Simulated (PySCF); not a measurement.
# The cost of calculations on C5H3F3NS

C5H3F3NS (SMILES FC(F)(F)Sc1cc[n-]c1) has 13 atoms, and is taken here with a charge of −1 and with spin multiplicity 1. An NMR calculation at the PBE0/pcSseg-1 level (192 basis functions) took 35 s in PySCF, on 1 thread of an Arm Neoverse V1.

Neighbour distances include: C–S 1.75 to 1.83 Å, C–F 1.34 to 1.35 Å, C–N 1.33 to 1.36 Å, C–C 1.37 to 1.41 Å. NMR calculations with field gradients, computed with PySCF 2.14.0 (with in-house routines). Settings: density fitting. Hardware for each run: 1 thread of an Arm Neoverse V1.
- B97-D (def2-SVPD, 240 functions; also a triplet excitation): 85 s; mean C shielding 75.9 ppm, mean H shielding 25.46 ppm, HOMO–LUMO gap 3.66 eV
- PBE0 (pcSseg-1, 192 functions; also fields on a grid): 35 s; mean C shielding 63.1 ppm, mean H shielding 25.10 ppm, HOMO–LUMO gap 5.87 eV

No cost ratio is given, since the runs differ in settings.

Times are wall-clock times, each measured once on a shared host, where other jobs can slow it. The results hold for the settings shown, and need not be converged.
